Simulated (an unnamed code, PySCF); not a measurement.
# Timings for C6H11F: CCSD(T) and more

C6H11F (SMILES CC1CCC(F)C1) has 18 atoms, and is taken here as neutral and with spin multiplicity 1. A run at the CCSD(T)/def2-SVP level (153 basis functions) took 1.7 min in the unnamed code, on 2 threads of an Arm Neoverse V1.

Neighbour distances: C–F 1.40 Å, C–C 1.52 to 1.55 Å, C–H 1.10 to 1.11 Å. Single points, run with the unnamed code. Each run used 2 threads of an Arm Neoverse V1.
- MP2 (def2-TZVPP, 371 functions; 7 frozen orbitals): 23 s; energy −334.46282 hartree, correlation energy −1.27872 hartree
- CCSD(T) (def2-SVP, 153 functions; 7 frozen orbitals): 1.7 min; energy −333.94365 hartree, correlation energy −1.13621 hartree

No ratio is drawn from the two times, since the runs differ in settings.

Another geometry was used too. Neighbour distances: C–F 1.39 Å, C–C 1.53 to 1.54 Å, C–H 1.09 to 1.10 Å. NMR calculation, run with PySCF 2.14.0 (with in-house routines). Settings: pcSseg-1 (174 functions); density fitting; continuum solvent, benzene; PBE. Result: mean C shielding 134.7 ppm, mean H shielding 29.56 ppm, HOMO–LUMO gap 7.72 eV.

Another geometry was used too. Neighbour distances: C–F 1.38 Å, C–C 1.52 to 1.53 Å, C–H 1.09 to 1.10 Å. Single point, run with the unnamed code. Settings: def2-SVP (153 functions); no search from other starts. r²SCAN-D4 took 4.8 s on 2 threads of an Arm Neoverse V1. Result: energy −334.66994 hartree, HOMO–LUMO gap 8.70 eV.

The CCSD(T)/def2-SVP run was launched with `dft run input.yaml --threads 2 --pin off --max-ram 5220MiB --events-out events.jsonl --progress --plain --runs-dir runs`.

Times are wall-clock times, each measured once on a shared host, where other jobs can slow it. The times of the unnamed code are those of a development build of December 2026. Unless noted, its times include a search for a lower state from other starts. The results hold for the settings shown, and need not be converged.
